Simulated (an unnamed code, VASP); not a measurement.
V4GaS8: results and run times by method

The system is a crystal of composition V4GaS8. A run at the r²SCAN level (13 atoms, 5×5×5 k mesh) needed 25 min in VASP, with 1 MPI rank on an AMD EPYC (Zen 5).

Cell: 13 atoms, space group F-43m, edges of 6.831 Å, angles of 60°, 17.34 Å³ per atom. Single points with forces, stress and populations, run with VASP 6.6.1. Settings: a 5×5×5 k mesh; spin-polarised.

Method    Basis                        Gap (eV)  Pressure (GPa)  Largest force (eV/Å)  Net moment (μB)  Wall time  Hardware                      Notes
PBEsol+U  PAW (Ga_d, S, V_sv), 500 eV  none      4.6             1.882                 6.89             9.9 min    1 MPI rank, Intel Xeon        U = 4 eV on V
r²SCAN    PAW (Ga_d, S, V_sv), 550 eV  none      1.0             0.050                 5.00             25 min     1 MPI rank, AMD EPYC (Zen 5)  also fields on a grid

No cost ratio is given, since the runs differ in hardware and settings. The time of r²SCAN includes a first step with PBE, which took 7.1 min.

Starting cell: 13 atoms, space group F-43m, edges of 6.878 Å, angles of 60°, 17.70 Å³ per atom. Relaxation of the atoms, computed with the unnamed code. Further output: populations. Settings: plane waves to 500 eV with PAW; a 6×6×6 k mesh; spin-polarised; r²SCAN. Result: no gap, net moment 5.00 μB.

Each step of the r²SCAN (VASP) run was launched with:
    mpirun -np 1 vasp_std > vasp.out

Times are wall-clock times, each measured once on a shared host, where other jobs can slow it. The results hold for the settings shown, and need not be converged.
